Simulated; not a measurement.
# OsCu4 at 7 levels of theory: results, times and hardware

OsCu4 has 5 atoms, and is taken here as neutral and with spin multiplicity 5, which need not be its ground state. A run at the MP2/def2-TZVP level (220 basis functions) needed 27 s, on 4 threads of an Arm Neoverse V2, building on an earlier run.

Neighbour distances: Os–Cu 2.48 to 2.57 Å, Cu–Cu 2.37 to 2.39 Å. Single points, run with an electronic-structure code. Settings: def2-TZVP (220 functions); unrestricted; no search from other starts; core potential; started from an earlier run. Hardware for each run: 4 threads of an Arm Neoverse V2.

| Method | Energy (hartree) | Correlation energy (hartree) | Wall time | Notes |
| --- | --- | --- | --- | --- |
| BLYP-D4 | −6653.22554 | – | 27 s |  |
| PBE-D4 | −6651.91662 | – | 27 s |  |
| r²SCAN-D4 | −6652.81208 | – | 76 s |  |
| LC-ωPBE | −6651.91833 | – | 38 s |  |
| PBE0-D4 | −6651.81012 | – | 36 s |  |
| PBE-QIDH | −6650.48568 | – | 43 s | 36 frozen orbitals |
| MP2 | −6647.70531 | −2.13028 | 27 s | 36 frozen orbitals |

No ratio to PBE-D4 is drawn for the higher levels, because of a start from an earlier run.

The MP2 run was launched with `dft run in.yaml --threads 4 --pin off --events-out ev --progress --plain --max-ram 8704MiB`.

Each time is the wall time of a single run on a shared host, where other jobs can slow it. The program was a development build of December 2026, and later builds may differ in speed. The results hold for the settings shown, and need not be converged.
